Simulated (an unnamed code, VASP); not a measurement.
# How long does r²SCAN take for Ca2CuO2Br2?

The system is a slab of composition Ca2CuO2Br2. A run at the r²SCAN level (7 atoms, 5×5×1 shifted k mesh) took 55 min in VASP, with 1 MPI rank on an Intel Xeon (Emerald Rapids).

Cell: 7 atoms, edges of 3.875, 3.875 and 18.894 Å, angles of 90°. Single point with forces and analysis of states, computed with the unnamed code. Settings: plane waves to 420 eV with PAW; an 18×18×1 k mesh; no spin polarisation; PBE. Result: no gap, largest force 0.317 eV/Å.

Another structure of this composition: 7 atoms, edges of 3.831, 3.796 and 22.829 Å, angles of 90°, 90° and 90.3°. Single point with forces, stress and populations, computed with VASP 6.6.1. Settings: plane waves to 580 eV with PAW (Br, Ca_sv, Cu, O); a 5×5×1 shifted k mesh; spin-polarised. r²SCAN took 55 min with 1 MPI rank on an Intel Xeon (Emerald Rapids). Result: no gap, largest force 4.692 eV/Å.

The forces show that the atoms are well away from equilibrium. The time of r²SCAN includes a first step with PBE, which took 18 min.

Each step of the r²SCAN run was launched with `mpirun -np 1 vasp_std > vasp.out`.

Each time is the wall time of a single run on a host shared with other jobs, which makes it rough. The unnamed code was a development build of December 2026. The results hold for the settings shown, and need not be converged.
